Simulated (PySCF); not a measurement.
# C2H3O5S at 3 levels of theory: results, times and hardware

C2H3O5S (SMILES O=COCS(=O)(=O)[O-]) has 11 atoms, and is taken here with a charge of −1 and with spin multiplicity 1. An NMR calculation at the B3LYP/pcSseg-1 level (158 basis functions) took 14 s in PySCF, on 1 thread of an Arm Neoverse V2. Every run below took under a minute.

Neighbour distances: S–O 1.45 to 1.46 Å, C–S 1.87 Å, C–O 1.20 to 1.42 Å, C–H 1.09 to 1.11 Å. NMR calculations, computed with PySCF 2.14.0 (with in-house routines). Settings: density fitting. Hardware for each run: 1 thread of an Arm Neoverse V2.
- PBE (IGLO-II, 207 functions): 24 s; mean C shielding 62.2 ppm, mean H shielding 26.45 ppm, HOMO–LUMO gap 2.93 eV
- B3LYP (pcSseg-1, 158 functions; continuum solvent, chloroform): 14 s; mean C shielding 54.4 ppm, mean H shielding 26.14 ppm, HOMO–LUMO gap 6.32 eV
- PBE0 (pcSseg-1, 158 functions; also field gradients): 15 s; mean C shielding 61.4 ppm, mean H shielding 26.35 ppm, HOMO–LUMO gap 5.72 eV

No ratio to PBE/IGLO-II is drawn for B3LYP/pcSseg-1 or PBE0/pcSseg-1, since the runs differ in settings.

Times are wall-clock times, each measured once on a host shared with other jobs, which makes it rough. The results hold for the settings shown, and need not be converged.
